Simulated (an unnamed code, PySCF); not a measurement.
# How long does CCSD(T) take for C4H6NP?

C4H6NP (SMILES Cc1[nH]ccp1) has 12 atoms, and is taken here as neutral and with spin multiplicity 1. A run at the CCSD(T)/def2-SVP level (118 basis functions) took 9.6 s in the unnamed code, on 2 threads of an AMD EPYC 9R14 (Zen 4).

Neighbour distances include: C–P 1.74 to 1.78 Å, C–N 1.37 Å, C–C 1.37 to 1.50 Å, N–H 1.02 Å. Single points, computed with the unnamed code. Hardware for each run: 2 threads of an AMD EPYC 9R14 (Zen 4).

| Method | Basis | Energy (hartree) | Correlation energy (hartree) | Wall time | Notes |
| --- | --- | --- | --- | --- | --- |
| MP2 | def2-TZVPP (281 functions) | −551.23389 | −1.00827 | 6.6 s | 10 frozen orbitals |
| CCSD(T) | def2-SVP (118 functions) | −550.77775 | −0.90164 | 9.6 s | 10 frozen orbitals |

No ratio is drawn from the two times, since the runs differ in settings.

Another geometry was used too. Neighbour distances include: C–P 1.73 to 1.76 Å, C–N 1.36 Å, C–C 1.36 to 1.49 Å, N–H 1.01 Å. NMR calculation with field gradients, run with PySCF 2.14.0 (with in-house routines). Settings: pcSseg-1 (139 functions); density fitting; PBE0. Result: mean C shielding 73.5 ppm, mean H shielding 26.46 ppm, HOMO–LUMO gap 6.05 eV.

Another geometry was used too. Neighbour distances include: C–P 1.73 to 1.76 Å, C–N 1.35 to 1.36 Å, C–C 1.36 to 1.49 Å, N–H 1.01 Å. Single point, run with the unnamed code. Settings: def2-SVP (118 functions); no search from other starts. r²SCAN-D4 took 1.3 s on 2 threads of an AMD EPYC 9R14 (Zen 4). Result: energy −551.72998 hartree.

The CCSD(T)/def2-SVP run was launched with `dft run input.yaml --threads 2 --pin off --max-ram 4350MiB --events-out events.jsonl --progress --plain --runs-dir runs`.

Times are wall-clock times, each measured once on a shared host, where other jobs can slow it. The times of the unnamed code are those of a development build of December 2026. Unless noted, its times include a search for a lower state from other starts. The results hold for the settings shown, and need not be converged.
